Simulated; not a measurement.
NbCr2: results and run times by method

The system is a crystal of composition NbCr2. A relaxation of cell and atoms at the r²SCAN level (6 atoms, 10×10×10 k mesh) took 8.0 min, on 1 thread of an Arm Neoverse V1. Every run below took under ten minutes.

Starting cell: 6 atoms, space group Fd-3m, edges of 4.931 Å, angles of 60°, 14.13 Å³ per atom. Relaxations of cell and atoms, computed with an electronic-structure code.

Method  Basis        k mesh    Relaxed volume (Å³/atom)  Gap (eV)  Wall time  Hardware                                             Notes
PBE     PAW, 420 eV  10×10×10  13.96                     none      60 s       1 thread, Intel Xeon Platinum 8259CL (Cascade Lake)  no spin polarisation
PBEsol  PAW, 420 eV  6×6×6     13.54                     none      19 s       1 thread, Arm Neoverse V1                            no spin polarisation
r²SCAN  PAW, 500 eV  10×10×10  13.77                     none      8.0 min    1 thread, Arm Neoverse V1                            spin-polarised; also populations

No ratio to PBE is drawn for r²SCAN, since the runs differ in hardware and settings.

The r²SCAN run was launched with:
    dft run input.yaml --threads 1 --pin off --max-ram 2560MiB --backend cpu --events-out ev --progress --plain --runs-dir out

Times are wall-clock times, each measured once on a host shared with other jobs, which makes it rough. The program was a development build of December 2026, and later builds may differ in speed. With spin, its times can include a search for a lower state. Some runs may not have reached the lowest state. Results belong to these settings; their convergence is not shown here.
